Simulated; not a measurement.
# Timings for NaNH2O: HF and r²SCAN

NaNH2O (SMILES N[O][Na]) has 5 atoms, and is taken here as neutral and with spin multiplicity 1. A run at the r²SCAN-D4/def2-SVP level (53 basis functions) took 2.2 s, on 1 thread of an AMD EPYC 7R43 (Zen 3). Every run below took under ten seconds.

Neighbour distances: Na–O 1.82 Å, N–O 1.41 Å, N–H 1.02 Å. Single points, run with an electronic-structure code. Each run used 1 thread of an AMD EPYC 7R43 (Zen 3).
- r²SCAN-D4 (def2-SVP, 53 functions; no search from other starts): 2.2 s; energy −293.14432 hartree, HOMO–LUMO gap 0.87 eV
- HF (STO-3G, 21 functions): 0.22 s; energy −288.49966 hartree

No ratio is drawn from the two times, since the runs differ in settings.

The r²SCAN-D4/def2-SVP run was launched with `dft run input.yaml --threads 1 --pin off --max-ram 2610MiB --events-out events.jsonl --progress --plain --runs-dir runs`.

Times are wall-clock times, each measured once on a host shared with other jobs, which makes it rough. The times of the program are those of a development build of December 2026. Unless noted, its times include a search for a lower state from other starts. Results belong to these settings; their convergence is not shown here.
